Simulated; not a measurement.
# GeSi48C47 at 2 levels of theory: results, times and hardware

The system is a supercell of composition GeSi48C47 with a charge of −1 per cell. A run at the HSE06 level (96 atoms, 1×1×1 shifted k mesh) needed 2.4 min, on one NVIDIA H100 GPU and 2 threads of an AMD EPYC 7R13 (Zen 3). Every run below took under five minutes.

Cell: 96 atoms, edges of 9.234, 10.663 and 10.076 Å, angles of 90°, 10.33 Å³ per atom. Single point with forces, populations and analysis of states, run with an electronic-structure code. Settings: plane waves to 420 eV with PAW; a 1×1×1 shifted k mesh; spin-polarised; symmetry off. HSE06 took 2.4 min on one NVIDIA H100 GPU and 2 threads of an AMD EPYC 7R13 (Zen 3). Result: largest force 0.127 eV/Å.

At one k point in this cell, the results of HSE06 may be off.

Starting cell: 96 atoms, edges of 9.234, 10.663 and 10.076 Å, angles of 90°, 10.33 Å³ per atom. Its atoms' positions may differ from those above. Relaxation of the atoms, run with an electronic-structure code. Further output: populations. Settings: plane waves to 420 eV with PAW; a 1×1×1 shifted k mesh; spin-polarised; symmetry off. PBEsol took 39 s on one NVIDIA H100 GPU and 2 threads of an AMD EPYC 7R13 (Zen 3). Result: gap 0.05 eV, net moment 0.87 μB.

The HSE06 run was launched with `dft run in.yaml --threads 2 --pin off --max-ram 30400MiB --runs-dir r --events-out ev --progress --plain --backend cuda --devices 0, --max-vram 18GiB`.

Each time is the wall time of a single run on a shared host, where other jobs can slow it. Other jobs may have used the GPU too. The program was a development build of December 2026, and later builds may differ in speed. With spin, its times can include a search for a lower state. Gaps lie between the cell's highest filled and lowest empty level on the k mesh. Results belong to these settings; their convergence is not shown here.
